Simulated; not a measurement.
# Li3In2P3O12: results and run times by method

The system is a periodic cell of composition Li3In2P3O12. A run at the r²SCAN level (40 atoms, 3×3×3 k mesh) needed 2.3 min, on 1 thread of an Arm Neoverse V2. Every run below took under five minutes.

Cell: 40 atoms, space group R-3, edges of 9.171 Å, angles of 55.3°, 12.14 Å³ per atom. Single points with forces, stress, populations and field gradients, computed with an electronic-structure code. Settings: a 3×3×3 k mesh; no spin polarisation. Each one ran with 1 thread of an Arm Neoverse V2.

| Method | Basis | Gap (eV) | Pressure (GPa) | Largest force (eV/Å) | Wall time |
| --- | --- | --- | --- | --- | --- |
| PBE | PAW, 420 eV | 4.19 | 6.9 | 0.792 | 67 s |
| r²SCAN | PAW, 500 eV | 4.83 | 1.7 | 0.319 | 2.3 min |

No cost ratio is given, since the runs differ in settings.

The r²SCAN run was launched with `dft run input.yaml --threads 1 --pin off --max-ram 2560MiB --backend cpu --events-out ev --progress --plain --runs-dir out`.

Each time is the wall time of a single run on a host shared with other jobs, which makes it rough. The times of the program are those of a development build of December 2026. Gaps are read on the k mesh, which can miss the band edges. The results hold for the settings shown, and need not be converged.
